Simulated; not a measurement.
# Timings for CH3BOS: LDA, CCSD(T) and more

CH3BOS (SMILES B1OCS1) has 7 atoms, and is taken here as neutral and with spin multiplicity 1. A run at the CCSD(T)/def2-TZVPP level (177 basis functions) needed 46 s, on 2 threads of an Arm Neoverse V1. Every run below took under a minute.

Neighbour distances include: C–S 1.84 Å, B–S 1.81 Å, C–O 1.42 Å, B–O 1.37 Å. Single points, run with an electronic-structure code. Each run used 2 threads of an Arm Neoverse V1.

| Method | Basis | Energy (hartree) | Correlation energy (hartree) | HOMO–LUMO gap (eV) | Dipole (D) | Wall time | Notes |
| --- | --- | --- | --- | --- | --- | --- | --- |
| LDA | def2-TZVPP (177 functions) | −535.73146 | – | 5.21 | – | 1.2 s |  |
| BLYP-D4 | def2-TZVPP (177 functions) | −538.24817 | – | 5.25 | – | 2.3 s |  |
| B97M-V | def2-TZVPP (177 functions) | −538.17027 | – | 5.91 | – | 9.0 s |  |
| r²SCAN-D4 | def2-TZVPP (177 functions) | −538.17850 | – | 5.86 | 1.22 | 5.5 s | also forces |
| HSE06-D4 | def2-TZVPP (177 functions) | −537.97039 | – | 6.64 | – | 3.0 s |  |
| PBE0-D4 | def2-TZVPP (177 functions) | −537.98533 | – | 7.42 | – | 2.8 s |  |
| r²SCANh-D4 | def2-TZVPP (177 functions) | −538.16954 | – | 6.63 | – | 5.5 s |  |
| PBE-QIDH | def2-TZVPP (177 functions) | −537.87419 | – | – | – | 5.5 s | 8 frozen orbitals |
| MP2 | def2-QZVPP (331 functions) | −537.53465 | −0.71970 | – | – | 19 s | 8 frozen orbitals |
| RPA@PBE | def2-TZVPP (177 functions) | −537.83746 | −1.08743 | – | – | 4.9 s | 8 frozen orbitals |
| CCSD(T) | def2-TZVPP (177 functions) | −537.52645 | −0.72908 | – | – | 46 s | 8 frozen orbitals |

At the same numerical settings on the same kind of machine, PBE-QIDH/def2-TZVPP took about 4.4 times as long as LDA/def2-TZVPP, RPA@PBE/def2-TZVPP about 3.9 times and CCSD(T)/def2-TZVPP about 37 times. No ratio to LDA/def2-TZVPP is drawn for r²SCAN-D4/def2-TZVPP or MP2/def2-QZVPP, since the runs differ in settings.

The CCSD(T)/def2-TZVPP run was launched with `dft run in.yaml --threads 2 --pin off --events-out ev --progress --plain --max-ram 4352MiB`.

Each time is the wall time of a single run on a shared host, where other jobs can slow it. The times of the program are those of a development build of December 2026. Unless noted, its times include a search for a lower state from other starts. Results belong to these settings; their convergence is not shown here.
